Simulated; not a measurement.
# C4H7BrO: results and run times by method

C4H7BrO (SMILES CC1OCC1Br) has 13 atoms, and is taken here as neutral and with spin multiplicity 1. A run at the CCSD(T)/def2-SVP level (137 basis functions) finished in 40 s, on 2 threads of an Intel Xeon Platinum 8259CL (Cascade Lake). Every run below took under a minute.

Neighbour distances: C–Br 1.95 Å, C–O 1.44 to 1.46 Å, C–C 1.51 to 1.55 Å, C–H 1.10 to 1.11 Å. Single points, computed with an electronic-structure code. Hardware for each run: 2 threads of an Intel Xeon Platinum 8259CL (Cascade Lake).
- MP2 (def2-TZVPP, 301 functions; 14 frozen orbitals): 15 s; energy −2804.06105 hartree, correlation energy −1.18975 hartree
- CCSD(T) (def2-SVP, 137 functions; 14 frozen orbitals): 40 s; energy −2803.34244 hartree, correlation energy −1.04978 hartree

No cost ratio is given, since the runs differ in settings.

Another geometry was used too. Neighbour distances: C–Br 1.94 Å, C–O 1.43 to 1.44 Å, C–C 1.51 to 1.53 Å, C–H 1.09 to 1.10 Å. Single point, run with an electronic-structure code. Settings: def2-SVP (137 functions); no search from other starts. r²SCAN-D4 took 3.3 s on 2 threads of an Intel Xeon Platinum 8259CL (Cascade Lake). Result: energy −2805.35580 hartree, HOMO–LUMO gap 5.48 eV.

The CCSD(T)/def2-SVP run was launched with `dft run input.yaml --threads 2 --pin off --max-ram 5220MiB --events-out events.jsonl --progress --plain --runs-dir runs`.

Each time is the wall time of a single run on a shared host, where other jobs can slow it. The times of the program are those of a development build of December 2026. Unless noted, its times include a search for a lower state from other starts. The results hold for the settings shown, and need not be converged.
